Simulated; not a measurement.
Cu4Ga at 2 levels of theory: results, times and hardware

The system is a crystal of composition Cu4Ga. A run at the r²SCAN level (5 atoms, 15×15×14 k mesh) finished in 6.3 min, on 2 threads of an Arm Neoverse N1. Every run below took under ten minutes.

Cell: 5 atoms, space group R-3m, edges of 2.654, 2.654 and 10.496 Å, angles of 82.7°, 82.7° and 60°, 12.67 Å³ per atom. Single points with forces, stress, Bader charges and fields on a grid, run with an electronic-structure code. Settings: plane waves to 500 eV with PAW; a 15×15×14 k mesh; no spin polarisation. Each run used 2 threads of an Arm Neoverse N1.

Method  Gap (eV)  Pressure (GPa)  Largest force (eV/Å)  Wall time
PBE     none      1.4             0.071                 4.2 min
r²SCAN  none      −4.3            0.089                 6.3 min

No ratio is drawn from the two times, since the runs differ in settings.

The r²SCAN run was launched with:
    dft run input.yaml --threads 2 --pin off --max-ram 4096MiB --backend cpu --events-out ev --progress --plain --runs-dir out

Each time is the wall time of a single run on a shared host, where other jobs can slow it. The program was a development build of December 2026, and later builds may differ in speed. The results hold for the settings shown, and need not be converged.
